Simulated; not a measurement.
# AlPN at 12 levels of theory: results, times and hardware

AlPN has 3 atoms, and is taken here as neutral and with spin multiplicity 2. A run at the CCSD(T)/def2-QZVPP level (197 basis functions) finished in 59 s, on 4 threads of an Arm Neoverse V1. Every run below took under five minutes.

Neighbour distances: P–N 1.53 Å, Al–N 1.82 Å. Single points, computed with an electronic-structure code.

| Method | Basis | Energy (hartree) | Correlation energy (hartree) | Wall time | Hardware | Notes |
| --- | --- | --- | --- | --- | --- | --- |
| PBE | cc-pVDZ (50 functions) | −638.14950 | – | 8.5 s | 1 thread, AMD EPYC | unrestricted |
| r²SCAN | cc-pVDZ (50 functions) | −638.41511 | – | 12 s | 1 thread, AMD EPYC | unrestricted |
| HF | cc-pVDZ (50 functions) | −637.08991 | – | 5.5 s | 1 thread, AMD EPYC | unrestricted |
| B3LYP | cc-pVDZ (50 functions) | −638.54114 | – | 3.1 s | 1 thread, AMD EPYC | unrestricted |
| HSE06 | cc-pVDZ (50 functions) | −638.17856 | – | 3.9 s | 1 thread, AMD EPYC | unrestricted |
| ωB97M-V | cc-pVDZ (50 functions) | −638.46297 | – | 9.0 s | 1 thread, AMD EPYC | unrestricted |
| PBE-QIDH | cc-pVDZ (50 functions) | −637.97959 | – | 8.0 s | 1 thread, AMD EPYC | 11 frozen orbitals; unrestricted |
| MP2 | cc-pVDZ (50 functions) | −637.38625 | −0.29634 | 3.6 s | 1 thread, AMD EPYC | 11 frozen orbitals; unrestricted |
| RPA@PBE | cc-pVDZ (50 functions) | −637.56673 | −0.50709 | 12 s | 1 thread, AMD EPYC | 11 frozen orbitals; unrestricted |
| CCSD(T) | cc-pVDZ (50 functions) | −637.43052 | −0.34061 | 21 s | 1 thread, AMD EPYC | 11 frozen orbitals; unrestricted |
| CCSD(T) | def2-TZVPP (115 functions) | −637.54679 | −0.41271 | 14 s | 1 × NVIDIA H100 + 2 threads, AMD EPYC 7R13 (Zen 3) | 11 frozen orbitals; unrestricted |
| CCSD(T) | def2-QZVPP (197 functions) | −637.59067 | −0.43729 | 59 s | 4 threads, Arm Neoverse V1 | 11 frozen orbitals; unrestricted |
| CCSDT(Q) | cc-pVDZ (50 functions) | −637.43346 | −0.34355 | 80 s | 1 thread, AMD EPYC | 11 frozen orbitals; unrestricted |
| full CI | STO-3G (23 functions) | −629.75298 | – | 3.9 s | 1 thread, AMD EPYC | 11 frozen orbitals; restricted open-shell |

No ratio to PBE/cc-pVDZ is drawn for the higher levels, because of different hardware or settings or searches for a lower state. CCSDT(Q)/cc-pVDZ lies 2.94 millihartree below CCSD(T)/cc-pVDZ.

The CCSD(T)/def2-QZVPP run was launched with `dft run in.yaml --threads 4 --pin off --events-out ev --progress --plain --max-ram 9574MiB`.

Each time is the wall time of a single run on a host shared with other jobs, which makes it rough. Other jobs may have used the GPU too. The program was a development build of December 2026, and later builds may differ in speed. Unless noted, its times include a search for a lower state from other starts. Results belong to these settings; their convergence is not shown here.
